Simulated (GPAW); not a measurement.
# W8 at 2 levels of theory: results, times and hardware

The system is a slab of composition W8. A run at the r²SCAN level (8 atoms, 9×7×1 k mesh) finished in 32 min in GPAW, on 1 thread of an Arm Neoverse V1.

Cell: 8 atoms, edges of 2.871, 4.060 and 25.048 Å, angles of 90°. Single points with forces, computed with GPAW 26.7.0. Settings: plane waves to 450 eV with PAW; a 9×7×1 k mesh; no spin polarisation. Hardware for each run: 1 thread of an Arm Neoverse V1.
- PBE: 9.2 min; no gap, largest force 2.171 eV/Å
- r²SCAN: 32 min; no gap, largest force 2.451 eV/Å

No cost ratio is given, because of possibly different loads on the hosts. The forces show that the atoms are well away from equilibrium.

The r²SCAN run was launched with `OMP_NUM_THREADS=1 python run.py`.

Each time is the wall time of a single run on a shared host, where other jobs can slow it. Results belong to these settings; their convergence is not shown here.
